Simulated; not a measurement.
Timings for CH4SZn: BLYP, CCSD(T) and more

CH4SZn (SMILES S[CH2][ZnH]) has 7 atoms, and is taken here as neutral and with spin multiplicity 1. A run at the CCSD(T)/def2-TZVPP level (193 basis functions) needed 78 s, on 2 threads of an Arm Neoverse V1. Every run below took under five minutes.

Neighbour distances include: Zn–C 1.95 Å, C–S 1.82 Å, Zn–H 1.54 Å, S–H 1.34 Å. Single points, computed with an electronic-structure code. Each one ran with 2 threads of an Arm Neoverse V1.

Method        Basis                       Energy (hartree)  Correlation energy (hartree)  HOMO–LUMO gap (eV)  Dipole (D)  Wall time  Notes
BLYP-D4       def2-TZVPP (193 functions)  −2218.17072       –                             3.80                –           2.5 s
revPBE-D4     def2-TZVPP (193 functions)  −2217.91462       –                             3.94                –           2.7 s
B97M-V        def2-TZVPP (193 functions)  −2217.64586       –                             4.24                –           13 s
r²SCAN-D4     def2-TZVPP (193 functions)  −2218.03526       –                             4.47                1.40        7.0 s      also forces
CAM-B3LYP-D4  def2-TZVPP (193 functions)  −2218.20311       –                             7.82                –           4.4 s
HSE06-D4      def2-TZVPP (193 functions)  −2217.65403       –                             5.00                –           4.4 s
PBE0-D4       def2-TZVPP (193 functions)  −2217.66608       –                             5.75                –           4.1 s
PBE-QIDH      def2-TZVPP (193 functions)  −2217.32330       –                             –                   –           7.0 s      15 frozen orbitals
MP2           def2-QZVPP (347 functions)  −2216.51512       −0.93755                      –                   –           20 s       15 frozen orbitals
RPA@PBE       def2-TZVPP (193 functions)  −2216.73209       −1.27123                      –                   –           6.0 s      15 frozen orbitals
CCSD(T)       def2-TZVPP (193 functions)  −2216.41404       −0.89117                      –                   –           78 s       15 frozen orbitals

With matching settings and hardware, PBE-QIDH/def2-TZVPP took about 2.8 times as long as BLYP-D4/def2-TZVPP, RPA@PBE/def2-TZVPP about 2.4 times and CCSD(T)/def2-TZVPP about 31 times. No ratio to BLYP-D4/def2-TZVPP is drawn for r²SCAN-D4/def2-TZVPP or MP2/def2-QZVPP, since the runs differ in settings.

The CCSD(T)/def2-TZVPP run was launched with:
    dft run in.yaml --threads 2 --pin off --events-out ev --progress --plain --max-ram 4352MiB

Times are wall-clock times, each measured once on a shared host, where other jobs can slow it. The program was a development build of December 2026, and later builds may differ in speed. Unless noted, its times include a search for a lower state from other starts. Results belong to these settings; their convergence is not shown here.
